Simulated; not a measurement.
# Timings for BSi9H13OCl2: PBE, CCSD(T) and more

BSi9H13OCl2 has 26 atoms, and is taken here as neutral and with spin multiplicity 1. A run at the CCSD(T)/def2-TZVP level (490 basis functions) took 75 s, on one NVIDIA H100 GPU and 4 threads of an AMD EPYC 7R13 (Zen 3). Every run below took under five minutes.

Neighbour distances include: Si–Si 2.34 to 2.38 Å, Si–O 1.72 Å, B–Cl 1.75 to 1.78 Å, B–O 1.33 Å. Single points, computed with an electronic-structure code. Each run used one NVIDIA H100 GPU and 4 threads of an AMD EPYC 7R13 (Zen 3).

| Method | Basis | Energy (hartree) | Dipole (D) | Wall time | Notes |
| --- | --- | --- | --- | --- | --- |
| LDA | def2-TZVPP | −3619.88900 | 1.86 | 6.0 s | also forces |
| PBE-D4 | def2-TZVPP | −3632.34086 | 1.74 | 6.2 s | also forces |
| B97M-V | def2-TZVPP | −3633.24319 | 1.54 | 7.3 s | also forces |
| r²SCAN-D4 | def2-TZVPP | −3633.80691 | 1.77 | 6.6 s | also forces |
| B3LYP-D4 | def2-TZVPP | −3634.41042 | 1.77 | 5.7 s | also forces |
| PBE0-D4 | def2-TZVPP | −3632.67698 | 1.83 | 7.0 s | also forces |
| ωB97M-V | def2-TZVPP | −3633.84676 | 1.78 | 9.9 s | also forces |
| B2PLYP | def2-TZVPP | −3632.68612 | – | 8.8 s |  |
| MP2 | def2-TZVPP | −3628.67284 | – | 6.8 s |  |
| CCSD(T) | def2-TZVP (490 functions) | −3628.87667 | – | 75 s |  |

No ratio to PBE-D4/def2-TZVPP is drawn for the higher levels, because of different settings or a GPU on a shared host.

Times are wall-clock times, each measured once on a host shared with other jobs, which makes it rough. Other jobs may have used the GPU too. The program was a development build of December 2026, and later builds may differ in speed. Unless noted, its times include a search for a lower state from other starts. The results hold for the settings shown, and need not be converged.
